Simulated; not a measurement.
# How long does CCSD(T) take for C3H4FN?

C3H4FN (SMILES C=CC#N.F) has 9 atoms, and is taken here as neutral and with spin multiplicity 1. A run at the CCSD(T)/def2-TZVPPD level (256 basis functions) finished in 3.0 min, on 4 threads of an Arm Neoverse V1. Every run below took under five minutes.

Neighbour distances: C–N 1.15 Å, C–C 1.33 to 1.42 Å, F–H 0.94 Å, C–H 1.08 Å. No bond of normal length joins HF and C3H3N, which come within 1.76 Å. Single points, computed with an electronic-structure code. Hardware for each run: 4 threads of an Arm Neoverse V1.

| Method | Basis | Energy (hartree) | Correlation energy (hartree) | HOMO–LUMO gap (eV) | Wall time | Notes |
| --- | --- | --- | --- | --- | --- | --- |
| PBE-D4 | def2-TZVPPD (256 functions) | −271.09608 | – | – | 2.1 s |  |
| revPBE-D4 | def2-TZVPPD (256 functions) | −271.34178 | – | – | 2.1 s |  |
| B97M-V | def2-TZVPPD (256 functions) | −271.35820 | – | – | 8.0 s |  |
| r²SCAN-D4 | def2-TZVPPD (256 functions) | −271.25721 | – | – | 4.2 s |  |
| HF | STO-3G (29 functions) | −266.20243 | – | – | 0.10 s |  |
| B3LYP-D4 | def2-TZVPPD (256 functions) | −271.41975 | – | – | 2.6 s |  |
| PBE0-D4 | def2-TZVPPD (256 functions) | −271.10051 | – | 6.80 | 2.6 s |  |
| ωB97M-V | def2-TZVPPD (256 functions) | −271.30968 | – | – | 8.0 s |  |
| B2PLYP | def2-TZVPPD (256 functions) | −271.21249 | – | – | 7.0 s | 5 frozen orbitals |
| MP2 | def2-QZVPPD (450 functions) | −270.91688 | −0.99657 | – | 24 s | 5 frozen orbitals |
| CCSD(T) | def2-TZVPPD (256 functions) | −270.90126 | −0.99170 | – | 3.0 min | 5 frozen orbitals |

With matching settings and hardware, ωB97M-V/def2-TZVPPD took about 3.8 times as long as PBE-D4/def2-TZVPPD, B2PLYP/def2-TZVPPD about 3.3 times and CCSD(T)/def2-TZVPPD about 85 times. No ratio to PBE-D4/def2-TZVPPD is drawn for MP2/def2-QZVPPD, since the runs differ in settings.

The CCSD(T)/def2-TZVPPD run was launched with `dft run in.yaml --threads 4 --pin off --events-out ev --progress --plain --max-ram 9574MiB`.

Each time is the wall time of a single run on a host shared with other jobs, which makes it rough. The times of the program are those of a development build of December 2026. Unless noted, its times include a search for a lower state from other starts. Results belong to these settings; their convergence is not shown here.
